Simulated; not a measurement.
# How long does PBE0 take for CH5AlBF?

CH5AlBF (SMILES B[CH2][AlH][F]) has 9 atoms, and is taken here as neutral and with spin multiplicity 3, which need not be its ground state. A run at the PBE0/def2-TZVPD level (202 basis functions) finished in 11 s, on 2 threads of an Arm Neoverse V2.

Neighbour distances include: Al–F 1.67 Å, Al–C 1.96 Å, B–C 1.52 Å, Al–H 1.58 Å. Single point, computed with an electronic-structure code. Settings: def2-TZVPD (202 functions); unrestricted. PBE0 took 11 s on 2 threads of an Arm Neoverse V2. Result: energy −407.90208 hartree.

Neighbour distances include: Al–F 1.67 Å, Al–C 1.96 Å, B–C 1.52 Å, Al–H 1.58 Å. Single point, computed with an electronic-structure code. Settings: def2-SVP (85 functions); unrestricted; no search from other starts. r²SCAN-D4 took 3.0 s on 2 threads of an Arm Neoverse V2. Result: energy −407.81122 hartree.

The PBE0/def2-TZVPD run was launched with `dft run input.yaml --threads 2 --pin off --max-ram 4350MiB --events-out events.jsonl --progress --plain --runs-dir runs`.

Times are wall-clock times, each measured once on a host shared with other jobs, which makes it rough. The times of the program are those of a development build of December 2026. Unless noted, its times include a search for a lower state from other starts. The results hold for the settings shown, and need not be converged.
